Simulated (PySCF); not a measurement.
# CH4Cl4OSi at 9 levels of theory: results, times and hardware

CH4Cl4OSi has 11 atoms, and is taken here as neutral and with spin multiplicity 1. A run at the CCSD(T)/def2-SVP level (138 basis functions) took 2.1 min in PySCF, on 8 threads of an Intel Xeon Platinum 8375C (Ice Lake). Every run below took under five minutes.

Neighbour distances include: Si–Cl 2.02 to 2.57 Å, Si–O 1.76 Å, C–O 1.44 Å, O–H 1.08 Å. The geometry comes from a search for a transition state. Single points, computed with PySCF 2.14.0. Settings: density fitting. Each one ran with 8 threads of an Intel Xeon Platinum 8375C (Ice Lake).

| Method | Basis | Energy (hartree) | Correlation energy (hartree) | HOMO–LUMO gap (eV) | Dipole (D) | Wall time | Notes |
| --- | --- | --- | --- | --- | --- | --- | --- |
| PBE-D4 | def2-TZVPP (328 functions) | −2245.29581 | – | 4.90 | 4.24 | 20 s |  |
| SVWN5 | def2-TZVPP (328 functions) | −2238.35156 | – | 4.80 | 4.26 | 13 s |  |
| r²SCAN-D4 | def2-TZVPP (328 functions) | −2246.11700 | – | 5.57 | 4.41 | 29 s |  |
| B3LYP-D4 | def2-TZVPP (328 functions) | −2246.41145 | – | 6.72 | 4.44 | 17 s |  |
| PBE0-D4 | def2-TZVPP (328 functions) | −2245.47426 | – | 7.28 | 4.45 | 18 s |  |
| ωB97M-V | def2-TZVPP (328 functions) | −2246.16841 | – | 11.61 | 4.49 | 53 s |  |
| PBE-QIDH | def2-TZVPP (328 functions) | −2245.03265 | – | – | – | 13 s | 27 frozen orbitals |
| MP2 | def2-TZVPP (328 functions) | −2243.56947 | −1.31804 | – | – | 6.0 s | 27 frozen orbitals |
| CCSD(T) | def2-SVP (138 functions) | −2242.43764 | −1.06584 | – | – | 2.1 min | 27 frozen orbitals |

On like hardware and at like settings, r²SCAN-D4/def2-TZVPP took about 1.5 times as long as PBE-D4/def2-TZVPP, ωB97M-V/def2-TZVPP about 2.7 times and PBE-QIDH/def2-TZVPP about 0.66 times. A ratio under one can come from fewer iterations or a quieter host. No ratio to PBE-D4/def2-TZVPP is drawn for MP2/def2-TZVPP or CCSD(T)/def2-SVP, because of different settings or possibly different loads on the hosts.

The CCSD(T)/def2-SVP run was launched with `python input.py`.

Times are wall-clock times, each measured once on a host shared with other jobs, which makes it rough. The results hold for the settings shown, and need not be converged.
